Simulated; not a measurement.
# Timings for C2H5F2N: HF and r²SCAN

C2H5F2N (SMILES [CH2][NH2+]C(F)F) has 10 atoms, and is taken here with a charge of +1 and with spin multiplicity 2. A run at the r²SCAN-D4/def2-SVP level (95 basis functions) finished in 1.4 s, on 2 threads of an Intel Xeon 6975P-C (Granite Rapids). Every run below took under ten seconds.

Neighbour distances: C–F 1.32 Å, C–N 1.43 to 1.56 Å, N–H 1.03 Å, C–H 1.08 to 1.10 Å. Single points, computed with an electronic-structure code. Settings: unrestricted. Hardware for each run: 2 threads of an Intel Xeon 6975P-C (Granite Rapids).

| Method | Basis | Energy (hartree) | Wall time | Notes |
| --- | --- | --- | --- | --- |
| r²SCAN-D4 | def2-SVP (95 functions) | −332.89817 | 1.4 s | no search from other starts |
| HF | STO-3G (30 functions) | −327.28994 | 0.18 s |  |

No cost ratio is given, since the runs differ in settings.

The r²SCAN-D4/def2-SVP run was launched with `dft run input.yaml --threads 2 --pin off --max-ram 4350MiB --events-out events.jsonl --progress --plain --runs-dir runs`.

Each time is the wall time of a single run on a host shared with other jobs, which makes it rough. The program was a development build of December 2026, and later builds may differ in speed. Unless noted, its times include a search for a lower state from other starts. The results hold for the settings shown, and need not be converged.
